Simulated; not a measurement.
# The cost of calculations on Cs26Pb28Cl81

The system is a supercell of composition Cs26Pb28Cl81. A run at the HSE06 level (135 atoms, 1×1×1 shifted k mesh) took 9.2 min, on one NVIDIA H100 GPU and 11 threads of an AMD EPYC 7R13 (Zen 3).

Cell: 135 atoms, edges of 16.852 Å, angles of 90°, 35.45 Å³ per atom. Single point with forces, populations and analysis of states, computed with an electronic-structure code. Settings: plane waves to 420 eV with PAW; a 1×1×1 shifted k mesh; spin-polarised; symmetry off. HSE06 took 9.2 min on one NVIDIA H100 GPU and 11 threads of an AMD EPYC 7R13 (Zen 3). Result: largest force 0.094 eV/Å.

At one k point in this cell, the results of HSE06 may be off.

Starting cell: 135 atoms, edges of 16.852 Å, angles of 90°, 35.45 Å³ per atom. Its atoms' positions may differ from those above. Relaxation of the atoms, computed with an electronic-structure code. Further output: populations. Settings: plane waves to 420 eV with PAW; a 1×1×1 shifted k mesh; spin-polarised; symmetry off. PBEsol took 2.2 min on one NVIDIA H100 GPU and 11 threads of an AMD EPYC 7R13 (Zen 3). Result: gap 0.79 eV, net moment 1.00 μB.

The HSE06 run was launched with `dft run in.yaml --threads 11 --pin off --max-ram 161500MiB --runs-dir r --events-out ev --progress --plain --backend cuda --devices 0, --max-vram 75GiB`.

Each time is the wall time of a single run on a shared host, where other jobs can slow it. Other jobs may have used the GPU too. The times of the program are those of a development build of December 2026. With spin, its times can include a search for a lower state. Gaps lie between the cell's highest filled and lowest empty level on the k mesh. Results belong to these settings; their convergence is not shown here.
